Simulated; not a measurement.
# What HF and r²SCAN cost for Ge2SiH3Cl

Ge2SiH3Cl has 7 atoms, and is taken here as neutral and with spin multiplicity 1. A run at the r²SCAN-D4/def2-SVP level (115 basis functions) needed 1.7 s, on 2 threads of an Intel Xeon 6975P-C (Granite Rapids). Every run below took under ten seconds.

Neighbour distances: Ge–Cl 2.43 Å, Ge–Si 2.45 Å, Ge–H 1.64 Å, Si–H 1.49 Å. Single points, run with an electronic-structure code. Each one ran with 2 threads of an Intel Xeon 6975P-C (Granite Rapids).
- r²SCAN-D4 (def2-SVP, 115 functions; no search from other starts): 1.7 s; energy −4904.65390 hartree, HOMO–LUMO gap 1.68 eV
- HF (STO-3G, 57 functions): 0.36 s; energy −4845.37133 hartree

No ratio is drawn from the two times, since the runs differ in settings.

The r²SCAN-D4/def2-SVP run was launched with `dft run input.yaml --threads 2 --pin off --max-ram 4350MiB --events-out events.jsonl --progress --plain --runs-dir runs`.

Times are wall-clock times, each measured once on a host shared with other jobs, which makes it rough. The program was a development build of December 2026, and later builds may differ in speed. Unless noted, its times include a search for a lower state from other starts. The results hold for the settings shown, and need not be converged.
